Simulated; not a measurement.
# CHBCu2: results and run times by method

CHBCu2 has 5 atoms, and is taken here as neutral and with spin multiplicity 1. A run at the CCSD(T)/def2-TZVP level (158 basis functions) finished in 2.4 min, on 2 threads of an Arm Neoverse V1. Every run below took under five minutes.

Neighbour distances include: Cu–Cu 2.62 Å, Cu–C 1.82 to 1.89 Å, Cu–B 2.25 Å, B–C 1.38 Å. Single points, computed with an electronic-structure code. Hardware for each run: 2 threads of an Arm Neoverse V1.
- PBE0 (def2-TZVPD, 179 functions; also forces): 7.8 s; energy −3343.98065 hartree, HOMO–LUMO gap 3.19 eV, dipole 4.50 D
- CCSD(T) (def2-TZVP, 158 functions; 12 frozen orbitals): 2.4 min; energy −3342.42771 hartree, correlation energy −1.51338 hartree

No ratio is drawn from the two times, since the runs differ in settings.

The CCSD(T)/def2-TZVP run was launched with `dft run input.yaml --threads 2 --pin off --max-ram 4350MiB --events-out events.jsonl --progress --plain --runs-dir runs`.

Each time is the wall time of a single run on a shared host, where other jobs can slow it. The times of the program are those of a development build of December 2026. Unless noted, its times include a search for a lower state from other starts. The results hold for the settings shown, and need not be converged.
